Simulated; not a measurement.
The cost of calculations on B2Si2PH7

B2Si2PH7 (SMILES BP[SiH]1B[SiH2]1) has 12 atoms, and is taken here as neutral and with spin multiplicity 1. A geometry optimisation at the r²SCAN-D4/STO-3G level (44 basis functions) finished in 3.0 min, on 1 thread of an Arm Neoverse N1. Every run below took under five minutes.

Neighbour distances at the start include: Si–P 2.18 Å, Si–Si 2.06 Å, B–P 1.90 Å, B–Si 2.02 to 2.05 Å. Geometry optimisations, computed with an electronic-structure code.

Method     Basis                     Energy (hartree)  Dipole (D)  Wall time  Hardware                    Notes
PBE-D4     def2-SVP (117 functions)  −973.34088        1.66        45 s       4 threads, Arm Neoverse V1
r²SCAN-D4  STO-3G (44 functions)     −962.89827        2.84        3.0 min    1 thread, Arm Neoverse N1   no search from other starts

No ratio is drawn from the two times, since the runs differ in hardware and settings.

The r²SCAN-D4/STO-3G run was launched with:
    dft run input.yaml --threads 1 --pin off --max-ram 2048MiB --backend cpu --events-out ev --progress --plain --runs-dir out

Each time is the wall time of a single run on a host shared with other jobs, which makes it rough. The times of the program are those of a development build of December 2026. Unless noted, its times include a search for a lower state from other starts. The results hold for the settings shown, and need not be converged.
